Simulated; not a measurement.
# Timings for CBF2Ga: PBE0, CCSD(T) and more

CBF2Ga (SMILES F[B-]1=[C+][Ga]1[F]) has 5 atoms, and is taken here as neutral and with spin multiplicity 1. A run at the CCSD(T)/def2-SVP level (88 basis functions) finished in 5.7 s, on 1 thread of an Arm Neoverse V1.

Neighbour distances include: Ga–F 1.73 Å, Ga–C 1.77 Å, Ga–B 2.48 Å, B–F 1.29 Å. Single points, computed with an electronic-structure code. Each run used 1 thread of an Arm Neoverse V1.

| Method | Basis | Energy (hartree) | Correlation energy (hartree) | HOMO–LUMO gap (eV) | Dipole (D) | Wall time | Notes |
| --- | --- | --- | --- | --- | --- | --- | --- |
| PBE0 | def2-TZVPD (208 functions) | −2187.08486 | – | 5.02 | 1.21 | 13 s | also forces |
| MP2 | def2-TZVPP (172 functions) | −2185.74231 | −0.95815 | – | – | 6.0 s | 13 frozen orbitals |
| CCSD(T) | def2-SVP (88 functions) | −2185.01061 | −0.80441 | – | – | 5.7 s | 13 frozen orbitals |

No ratio to PBE0/def2-TZVPD is drawn for MP2/def2-TZVPP or CCSD(T)/def2-SVP, since the runs differ in settings.

The CCSD(T)/def2-SVP run was launched with `dft run input.yaml --threads 1 --pin off --max-ram 2610MiB --events-out events.jsonl --progress --plain --runs-dir runs`.

Each time is the wall time of a single run on a host shared with other jobs, which makes it rough. The program was a development build of December 2026, and later builds may differ in speed. Unless noted, its times include a search for a lower state from other starts. Results belong to these settings; their convergence is not shown here.
